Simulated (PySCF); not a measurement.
# The cost of calculations on C3H2FNNa

C3H2FNNa has 8 atoms, and is taken here with a charge of +1 and with spin multiplicity 1. A run at the PBE0-D3(BJ)/aug-cc-pVDZ level (160 basis functions) took 4.6 s in PySCF, on 1 thread of an Arm Neoverse V2. Every run below took under ten seconds.

Neighbour distances include: Na–N 2.26 Å, C–F 1.30 Å, C–N 1.16 Å, C–C 1.34 to 1.41 Å. Single points, run with PySCF 2.14.0 (with in-house routines). Settings: density fitting. Each one ran with 1 thread of an Arm Neoverse V2.

| Method | Basis | Energy (hartree) | HOMO–LUMO gap (eV) | Wall time |
| --- | --- | --- | --- | --- |
| PBE0-D3(BJ) | aug-cc-pVDZ (160 functions) | −431.83910 | 6.55 | 4.6 s |
| ωB97X-D3(BJ) | def2-TZVP (199 functions) | −432.38955 | 10.46 | 6.7 s |

No ratio is drawn from the two times, since the runs differ in settings.

Each time is the wall time of a single run on a shared host, where other jobs can slow it. Results belong to these settings; their convergence is not shown here.
